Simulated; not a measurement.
# CoIn32O48: results and run times by method

The system is a supercell of composition CoIn32O48 with a charge of +1 per cell. A run at the HSE06 level (81 atoms, 1×1×1 k mesh) took 1.9 min, on 8 threads of an Intel Xeon Platinum 8488C (Sapphire Rapids), building on an earlier run.

Cell: 81 atoms, edges of 10.289 Å, angles of 90°, 13.45 Å³ per atom. Single points with forces, run with an electronic-structure code. Settings: a 1×1×1 k mesh; no spin polarisation.

| Method | Basis | Gap (eV) | Largest force (eV/Å) | Wall time | Hardware | Notes |
| --- | --- | --- | --- | --- | --- | --- |
| PBE | PAW (an earlier set), 420 eV | 0.87 | 0.014 | 5.4 s | 1 × NVIDIA H100 + 4 threads, AMD EPYC 7R13 (Zen 3) | started from an earlier run |
| r²SCAN | PAW (an earlier set), 500 eV | 0.73 | 0.187 | 6.2 s | 1 × NVIDIA H100 + 4 threads, AMD EPYC 7R13 (Zen 3) |  |
| HSE06 | PAW (an earlier set), 420 eV | 1.22 | 0.374 | 1.9 min | 8 threads, Intel Xeon Platinum 8488C (Sapphire Rapids) | started from an earlier run; also populations and analysis of states |
| HSE06 | PAW (an earlier set), 420 eV | 1.22 | 0.374 | 24 s | 1 × NVIDIA H100 + 4 threads, AMD EPYC 7R13 (Zen 3) | started from an earlier run; also populations and analysis of states |

No ratio to PBE is drawn for r²SCAN, HSE06 (CPU) or HSE06 (GPU), since the runs differ in hardware or settings. From PBE to HSE06 (CPU) the gap goes from 0.87 to 1.22 eV. At one k point in this cell, the results of HSE06 (CPU) and HSE06 (GPU) may be off.

The HSE06 (CPU) run was launched with `dft run input.yaml --threads 8 --pin off --max-ram 19783MiB --backend cpu --events-out ev --progress --plain --runs-dir out`.

Times are wall-clock times, each measured once on a shared host, where other jobs can slow it. Other jobs may have used the GPU too. The times of the program are those of a development build of December 2026. Gaps lie between the cell's highest filled and lowest empty level on the k mesh. Results belong to these settings; their convergence is not shown here.
